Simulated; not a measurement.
# What r²SCAN and CCSD(T) cost for CH6ClNSi3

CH6ClNSi3 (SMILES N#C[SiH2][SiH]([SiH3])Cl) has 12 atoms, and is taken here as neutral and with spin multiplicity 1. A run at the CCSD(T)/def2-SVP level (130 basis functions) needed 13 s, on 2 threads of an Intel Xeon Platinum 8375C (Ice Lake). Every run below took under a minute.

Neighbour distances include: Si–Cl 2.10 Å, Si–Si 2.36 Å, Si–C 1.87 Å, C–N 1.16 Å. Single points, run with an electronic-structure code. Each run used 2 threads of an Intel Xeon Platinum 8375C (Ice Lake).
- MP2 (def2-TZVPP, 314 functions; 22 frozen orbitals): 12 s; energy −1423.12758 hartree, correlation energy −0.88761 hartree
- CCSD(T) (def2-SVP, 130 functions; 22 frozen orbitals): 13 s; energy −1422.45759 hartree, correlation energy −0.79675 hartree

No ratio is drawn from the two times, since the runs differ in settings.

Another geometry was used too. Neighbour distances include: Si–Cl 2.05 Å, Si–Si 2.33 Å, Si–C 1.87 Å, C–N 1.15 Å. Single point, run with an electronic-structure code. Settings: def2-SVP (130 functions); no search from other starts. r²SCAN-D4 took 2.1 s on 2 threads of an Intel Xeon Platinum 8375C (Ice Lake). Result: energy −1424.51789 hartree, HOMO–LUMO gap 5.47 eV.

The CCSD(T)/def2-SVP run was launched with `dft run input.yaml --threads 2 --pin off --max-ram 5220MiB --events-out events.jsonl --progress --plain --runs-dir runs`.

Times are wall-clock times, each measured once on a host shared with other jobs, which makes it rough. The times of the program are those of a development build of December 2026. Unless noted, its times include a search for a lower state from other starts. Results belong to these settings; their convergence is not shown here.
